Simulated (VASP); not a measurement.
# CmC at 2 levels of theory: results, times and hardware

The system is a crystal of composition CmC. A run at the r²SCAN level (2 atoms, 10×10×10 k mesh) finished in 5.9 min in VASP, with 1 MPI rank on an AMD EPYC (Zen 5). Every run below took under ten minutes.

Cell: 2 atoms, space group F-43m, edges of 3.827 Å, angles of 60°, 19.81 Å³ per atom. Single points, run with VASP 6.6.1.

| Method | Basis | k mesh | Gap (eV) | Pressure (GPa) | Net moment (μB) | Wall time | Hardware | Notes |
| --- | --- | --- | --- | --- | --- | --- | --- | --- |
| PBE | PAW (C, Cm), 600 eV | 10×10×10 | none | −12.9 | – | 37 s | 1 MPI rank, Intel Xeon | no spin polarisation; also fields on a grid |
| r²SCAN | PAW (C, Cm), 800 eV | 10×10×10 | none | 0.6 | 6.01 | 5.9 min | 1 MPI rank, AMD EPYC (Zen 5) | spin-polarised; also populations |
| r²SCAN | PAW (C, Cm), 800 eV | 12×12×12 | none | 0.7 | 6.01 | 9.1 min | 1 MPI rank, Intel Xeon | spin-polarised; also populations |

No ratio to PBE is drawn for r²SCAN (10×10×10 mesh) or r²SCAN (12×12×12 mesh), since the runs differ in hardware or settings. The times of r²SCAN (10×10×10 mesh) and r²SCAN (12×12×12 mesh) include a first step with PBE, which took 1.7 min and 2.8 min.

Each step of the r²SCAN (10×10×10 mesh) run was launched with `mpirun -np 1 vasp_std > vasp.out`.

Each time is the wall time of a single run on a shared host, where other jobs can slow it. Some runs may not have reached the lowest state. The results hold for the settings shown, and need not be converged.
